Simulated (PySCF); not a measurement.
# C4H5Cl2F: results and run times by method

C4H5Cl2F (SMILES C=CC(F)C(Cl)Cl) has 12 atoms, and is taken here as neutral and with spin multiplicity 1. A TDDFT calculation at the B3LYP/def2-SVPD level (197 basis functions) took 48 s in PySCF, on 1 thread of an AMD EPYC. Every run below took under a minute.

Neighbour distances: C–Cl 1.77 to 1.78 Å, C–F 1.37 Å, C–C 1.33 to 1.53 Å, C–H 1.09 to 1.11 Å. TDDFT calculation with polarisability, run with PySCF 2.14.0 (with in-house routines). Settings: def2-SVPD (197 functions); density fitting; continuum solvent, dichloromethane. B3LYP (6 singlets) took 48 s on 1 thread of an AMD EPYC. Result: lowest singlet excitation 6.34 eV, HOMO–LUMO gap 7.11 eV.

The geometry is the same as above. NMR calculation, run with PySCF 2.14.0 (with in-house routines). Settings: pcSseg-1 (158 functions); density fitting; continuum solvent, dichloromethane. PBE0 took 31 s on 1 thread of an AMD EPYC. Result: mean C shielding 73.4 ppm, mean H shielding 25.25 ppm, HOMO–LUMO gap 7.75 eV.

Times are wall-clock times, each measured once on a host shared with other jobs, which makes it rough. The results hold for the settings shown, and need not be converged.
